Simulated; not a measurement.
# CH6BNOSe at 8 levels of theory: results, times and hardware

CH6BNOSe (SMILES NCB(O)[SeH]) has 11 atoms, and is taken here as neutral and with spin multiplicity 1. A run at the CCSD(T)/def2-TZVPP level (256 basis functions) needed 4.7 min, on 4 threads of an Arm Neoverse V1. Every run below took under five minutes.

Neighbour distances include: B–Se 1.96 Å, C–N 1.48 Å, B–O 1.36 Å, B–C 1.57 Å. Single points, computed with an electronic-structure code. Each one ran with 4 threads of an Arm Neoverse V1.

| Method | Basis | Energy (hartree) | Correlation energy (hartree) | HOMO–LUMO gap (eV) | Dipole (D) | Wall time | Notes |
| --- | --- | --- | --- | --- | --- | --- | --- |
| PBE-D4 | def2-TZVPP (256 functions) | −2597.65560 | – | 4.21 | 2.25 | 2.8 s | also forces |
| r²SCAN-D4 | def2-TZVPP (256 functions) | −2598.13378 | – | 4.82 | 2.31 | 6.0 s | also forces |
| PBE0-D4 | def2-TZVPP (256 functions) | −2597.74711 | – | 6.54 | – | 3.6 s |  |
| ωB97M-V | def2-TZVPP (256 functions) | −2598.03688 | – | 10.53 | 2.41 | 15 s | also forces |
| ωB97X-V | def2-TZVPP (256 functions) | −2597.97000 | – | 10.94 | – | 9.0 s |  |
| B2PLYP | def2-TZVPP (256 functions) | −2597.71716 | – | – | – | 8.6 s | 13 frozen orbitals |
| MP2 | def2-QZVPP (497 functions) | −2596.77037 | −1.35812 | – | – | 35 s | 13 frozen orbitals |
| CCSD(T) | def2-TZVPP (256 functions) | −2596.42959 | −1.07377 | – | – | 4.7 min | 13 frozen orbitals |

With matching settings and hardware, r²SCAN-D4/def2-TZVPP took about 2.1 times as long as PBE-D4/def2-TZVPP, and ωB97M-V/def2-TZVPP about 5.3 times. No ratio to PBE-D4/def2-TZVPP is drawn for the other higher levels, since the runs differ in settings.

The CCSD(T)/def2-TZVPP run was launched with `dft run in.yaml --threads 4 --pin off --events-out ev --progress --plain --max-ram 10444MiB`.

Times are wall-clock times, each measured once on a shared host, where other jobs can slow it. The times of the program are those of a development build of December 2026. Unless noted, its times include a search for a lower state from other starts. Results belong to these settings; their convergence is not shown here.
